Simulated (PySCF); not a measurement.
# How long does PBE0 take for C14H18BP?

C14H18BP (SMILES [BH3-][P+](C)(c1ccccc1)c1ccccc1C) has 34 atoms, and is taken here as neutral and with spin multiplicity 1. An NMR calculation at the PBE0/pcSseg-2 level (835 basis functions) finished in 2.9 min in PySCF, on 2 threads of an Arm Neoverse V1. Every run below took under five minutes.

Neighbour distances include: C–P 1.82 to 1.83 Å, B–P 1.92 Å, C–C 1.39 to 1.50 Å, C–H 1.09 to 1.10 Å. NMR calculations, computed with PySCF 2.14.0 (with in-house routines). Settings: pcSseg-2 (835 functions); density fitting. Each one ran with 2 threads of an Arm Neoverse V1.

| Method | Mean C shielding (ppm) | Mean H shielding (ppm) | HOMO–LUMO gap (eV) | Wall time |
| --- | --- | --- | --- | --- |
| KT3 | 67.0 | 26.80 | 4.32 | 82 s |
| PBE0 | 59.6 | 26.54 | 6.09 | 2.9 min |

No ratio is drawn from the two times, since the runs differ in settings.

Each time is the wall time of a single run on a shared host, where other jobs can slow it. The results hold for the settings shown, and need not be converged.
